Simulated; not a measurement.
# The cost of calculations on C8H22N2Si

C8H22N2Si has 33 atoms, and is taken here as neutral and with spin multiplicity 1. A run at the MP2/def2-SVP level (268 basis functions) needed 11 s, on 4 threads of an Arm Neoverse V1, building on an earlier run. Every run below took under a minute.

Neighbour distances include: Si–N 1.76 Å, Si–C 1.89 Å, C–N 1.45 to 1.46 Å, C–C 1.54 Å. Single points, run with an electronic-structure code. Settings: no search from other starts. Hardware for each run: 4 threads of an Arm Neoverse V1.

| Method | Basis | Energy (hartree) | Correlation energy (hartree) | HOMO–LUMO gap (eV) | Wall time | Notes |
| --- | --- | --- | --- | --- | --- | --- |
| PBE-D4 | def2-TZVP (479 functions) | −716.60802 | – | 4.69 | 13 s | started from an earlier run |
| r²SCAN-D4 | def2-TZVP (479 functions) | −717.03948 | – | 5.51 | 23 s | started from an earlier run |
| HF | 6-31G (147 functions) | −713.38270 | – | 14.13 | 2.1 s |  |
| B3LYP-D4 | def2-TZVP (479 functions) | −717.40873 | – | 6.25 | 28 s | started from an earlier run |
| PBE0-D4 | def2-TZVP (479 functions) | −716.70210 | – | 6.75 | 28 s | started from an earlier run |
| PBE-QIDH | def2-SVP (268 functions) | −715.84962 | – | – | 18 s | 15 frozen orbitals |
| MP2 | def2-SVP (268 functions) | −714.83854 | −1.60254 | – | 11 s | 15 frozen orbitals; started from an earlier run |

No ratio to PBE-D4/def2-TZVP is drawn for the higher levels, because of different settings or a start from an earlier run.

The MP2/def2-SVP run was launched with `dft run in.yaml --threads 4 --pin off --events-out ev --progress --plain --max-ram 6963MiB`.

Each time is the wall time of a single run on a shared host, where other jobs can slow it. The times of the program are those of a development build of December 2026. The results hold for the settings shown, and need not be converged.
